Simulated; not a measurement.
# GaBSiH2 at 2 levels of theory: results, times and hardware

GaBSiH2 (SMILES B[Si][Ga]) has 5 atoms, and is taken here as neutral and with spin multiplicity 3, which need not be its ground state. A run at the CCSD(T)/def2-TZVPP level (149 basis functions) took 3.4 min, on 1 thread of an Intel Xeon at 2.5 GHz (Skylake/Cascade Lake). Every run below took under five minutes.

Neighbour distances: Ga–Si 2.50 Å, B–Si 2.02 Å, B–H 1.21 to 1.22 Å. Single point, run with an electronic-structure code. Settings: def2-TZVPP (149 functions); unrestricted. CCSD(T) (15 frozen orbitals) took 3.4 min on 1 thread of an Intel Xeon at 2.5 GHz (Skylake/Cascade Lake). Result: energy −2238.40148 hartree, correlation energy −0.44169 hartree.

Another geometry was used too. Neighbour distances: Ga–Si 2.54 Å, B–Si 1.89 Å, B–H 1.18 to 1.20 Å. Single point, computed with an electronic-structure code. Settings: def2-SVP (74 functions); unrestricted; no search from other starts. r²SCAN-D4 took 6.3 s on 1 thread of an Intel Xeon at 2.5 GHz (Skylake/Cascade Lake). Result: energy −2239.87789 hartree.

The CCSD(T)/def2-TZVPP run was launched with `dft run input.yaml --threads 1 --pin off --max-ram 2610MiB --events-out events.jsonl --progress --plain --runs-dir runs`.

Each time is the wall time of a single run on a shared host, where other jobs can slow it. The times of the program are those of a development build of December 2026. Unless noted, its times include a search for a lower state from other starts. Results belong to these settings; their convergence is not shown here.
